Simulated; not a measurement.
How long does r²SCAN take for C3H7BN2Si?

C3H7BN2Si (SMILES Bc1cc([SiH3])[nH]n1) has 14 atoms, and is taken here as neutral and with spin multiplicity 1. A run at the r²SCAN-D4/def2-SVP level (137 basis functions) needed 3.9 s, on 2 threads of an AMD EPYC 7R43 (Zen 3). Every run below took under ten seconds.

Neighbour distances include: Si–C 1.87 Å, N–N 1.31 Å, C–N 1.34 to 1.36 Å, C–C 1.38 to 1.42 Å. Single points, computed with an electronic-structure code. Hardware for each run: 2 threads of an AMD EPYC 7R43 (Zen 3).

Method     Basis                     Energy (hartree)  HOMO–LUMO gap (eV)  Wall time  Notes
r²SCAN-D4  def2-SVP (137 functions)  −541.88382        4.37                3.9 s      no search from other starts
HF         STO-3G (46 functions)     −533.71857        –                   0.51 s

No cost ratio is given, since the runs differ in settings.

The r²SCAN-D4/def2-SVP run was launched with:
    dft run input.yaml --threads 2 --pin off --max-ram 5220MiB --events-out events.jsonl --progress --plain --runs-dir runs

Each time is the wall time of a single run on a host shared with other jobs, which makes it rough. The program was a development build of December 2026, and later builds may differ in speed. Unless noted, its times include a search for a lower state from other starts. The results hold for the settings shown, and need not be converged.
